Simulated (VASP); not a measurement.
# How long does r²SCAN take for Ru2S3?

The system is a crystal of composition Ru2S3. A run at the r²SCAN level (5 atoms, 8×8×6 k mesh) finished in 7.0 min in VASP, with 1 MPI rank on an Intel Xeon. Every run below took under ten minutes.

Cell: 5 atoms, space group P4mm, edges of 4.028, 4.028 and 7.236 Å, angles of 90°, 23.48 Å³ per atom. Single points with forces, stress and fields on a grid, run with VASP 6.6.1. Settings: an 8×8×6 k mesh; no spin polarisation.
- PBE (plane waves to 500 eV with PAW (Ru_pv, S)): 1.9 min with 1 MPI rank on an AMD EPYC (Zen 5); no gap, pressure −0.2 GPa, largest force 0.024 eV/Å
- r²SCAN (plane waves to 550 eV with PAW (Ru_pv, S)): 7.0 min with 1 MPI rank on an Intel Xeon; no gap, pressure −1.4 GPa, largest force 0.433 eV/Å

No ratio is drawn from the two times, since the runs differ in hardware and settings. The time of r²SCAN includes a first step with PBE, which took 2.3 min.

Each step of the r²SCAN run was launched with `mpirun -np 1 vasp_std > vasp.out`.

Each time is the wall time of a single run on a host shared with other jobs, which makes it rough. The results hold for the settings shown, and need not be converged.
